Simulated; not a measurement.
# What PBE and CCSD(T) cost for B10

B10 has 10 atoms, and is taken here as neutral and with spin multiplicity 5, which need not be its ground state. A run at the CCSD(T)/def2-SVP level (140 basis functions) took 62 s, on 4 threads of an Arm Neoverse V2, building on an earlier run. Every run below took under five minutes.

Neighbour distances: B–B 1.53 to 1.87 Å. Single points, computed with an electronic-structure code. Settings: unrestricted; no search from other starts. Hardware for each run: 4 threads of an Arm Neoverse V2.

| Method | Basis | Energy (hartree) | Correlation energy (hartree) | Wall time | Notes |
| --- | --- | --- | --- | --- | --- |
| PBE-D4 | def2-TZVP (310 functions) | −247.83491 | – | 7.0 s | started from an earlier run |
| revPBE-D4 | def2-TZVP (310 functions) | −248.19641 | – | 7.0 s | started from an earlier run |
| r²SCAN-D4 | def2-TZVP (310 functions) | −248.06136 | – | 16 s | started from an earlier run |
| HF | STO-3G (50 functions) | −243.10740 | – | 0.45 s |  |
| B3LYP-D4 | def2-TZVP (310 functions) | −248.21122 | – | 14 s | started from an earlier run |
| PBE0-D4 | def2-TZVP (310 functions) | −247.86041 | – | 14 s | started from an earlier run |
| MP2 | def2-TZVP (310 functions) | −247.37114 | −0.91156 | 13 s | 10 frozen orbitals; started from an earlier run |
| CCSD(T) | def2-SVP (140 functions) | −247.08478 | −0.88182 | 62 s | 10 frozen orbitals; started from an earlier run |

No ratio to PBE-D4/def2-TZVP is drawn for the higher levels, because of different settings or a start from an earlier run. ⟨S²⟩ of the unrestricted determinant reaches 6.59, against 6.00 for a pure spin state.

The CCSD(T)/def2-SVP run was launched with `dft run in.yaml --threads 4 --pin off --events-out ev --progress --plain --max-ram 6963MiB`.

Times are wall-clock times, each measured once on a host shared with other jobs, which makes it rough. The program was a development build of December 2026, and later builds may differ in speed. The results hold for the settings shown, and need not be converged.
